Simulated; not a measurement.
# In6: results and run times by method

In6 has 6 atoms, and is taken here as neutral and with spin multiplicity 1. A run at the CCSD(T)/def2-SVP level (156 basis functions) needed 59 s, on 4 threads of an Intel Xeon 6975P-C (Granite Rapids), building on an earlier run.

Neighbour distances: In–In 2.92 to 2.93 Å. Single points, run with an electronic-structure code. Hardware for each run: 4 threads of an Intel Xeon 6975P-C (Granite Rapids).

| Method | Basis | Energy (hartree) | Correlation energy (hartree) | HOMO–LUMO gap (eV) | Dipole (D) | Wall time | Notes |
| --- | --- | --- | --- | --- | --- | --- | --- |
| PBE-D4 | def2-TZVP (300 functions) | −1141.05614 | – | 0.58 | – | 3.5 s | no search from other starts; core potential; started from an earlier run |
| B97M-V | def2-TZVP (300 functions) | −1140.99986 | – | 0.54 | – | 13 s | no search from other starts; core potential; started from an earlier run |
| r²SCAN-D4 | def2-TZVP (300 functions) | −1141.42689 | – | 0.73 | – | 6.5 s | no search from other starts; core potential; started from an earlier run |
| HF | STO-3G (162 functions) | −34097.16399 | – | 4.97 | – | 7.5 s | no search from other starts |
| PBE0 | def2-TZVPD (336 functions) | −1140.99897 | – | – | 1.10 | 19 s | core potential; also forces |
| r²SCAN0-D4 | def2-TZVP (300 functions) | −1141.20914 | – | 1.72 | – | 13 s | no search from other starts; core potential; started from an earlier run |
| PBE-QIDH | def2-TZVP (300 functions) | −1139.76651 | – | – | – | 15 s | 24 frozen orbitals; no search from other starts; core potential; started from an earlier run |
| MP2 | def2-TZVP (300 functions) | −1137.15280 | −1.79448 | – | – | 17 s | 24 frozen orbitals; no search from other starts; core potential; started from an earlier run |
| RPA@PBE | def2-TZVP (300 functions) | −1137.58348 | −2.31503 | – | – | 17 s | 24 frozen orbitals; no search from other starts; core potential; started from an earlier run |
| CCSD(T) | def2-SVP (156 functions) | −1135.93401 | −0.60208 | – | – | 59 s | 24 frozen orbitals; no search from other starts; core potential; started from an earlier run |

No ratio to PBE-D4/def2-TZVP is drawn for the higher levels, because of different settings or a start from an earlier run.

The CCSD(T)/def2-SVP run was launched with `dft run in.yaml --threads 4 --pin off --events-out ev --progress --plain --max-ram 4787MiB`.

Each time is the wall time of a single run on a shared host, where other jobs can slow it. The times of the program are those of a development build of December 2026. Unless noted, its times include a search for a lower state from other starts. The results hold for the settings shown, and need not be converged.
